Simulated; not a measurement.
# The cost of calculations on Al11BiN12

The system is a supercell of composition Al11BiN12 with a charge of +1 per cell. A run at the HSE06 level (24 atoms, 1×1×1 shifted k mesh) finished in 10 s, on one NVIDIA H100 GPU and 4 threads of an AMD EPYC 7R13 (Zen 3). Every run below took under a minute.

Cell: 24 atoms, edges of 6.191, 6.191 and 9.287 Å, angles of 60°, 10.49 Å³ per atom. Single points with forces, populations and analysis of states, computed with an electronic-structure code. Settings: a 1×1×1 shifted k mesh; spin-polarised; symmetry off.

| Method | Basis | Gap (eV) | Largest force (eV/Å) | Net moment (μB) | Wall time | Hardware |
| --- | --- | --- | --- | --- | --- | --- |
| r²SCAN | PAW, 500 eV | 0.93 | 0.144 | 1.00 | 14 s | 4 threads, AMD EPYC 7R13 (Zen 3) |
| HSE06 | PAW, 420 eV | 1.74 | 0.259 | 1.00 | 10 s | 1 × NVIDIA H100 + 4 threads, AMD EPYC 7R13 (Zen 3) |

No cost ratio is given, since the runs differ in hardware and settings. At one k point in this cell, the results of HSE06 may be off.

The HSE06 run was launched with `dft run in.yaml --threads 4 --pin off --max-ram 42750MiB --runs-dir r --events-out ev --progress --plain --backend cuda --devices 0, --max-vram 37GiB`.

Each time is the wall time of a single run on a shared host, where other jobs can slow it. Other jobs may have used the GPU too. The times of the program are those of a development build of December 2026. With spin, its times can include a search for a lower state. Gaps lie between the cell's highest filled and lowest empty level on the k mesh. The 1×1×1 mesh is coarse, and a denser one would cost more. Results belong to these settings; their convergence is not shown here.
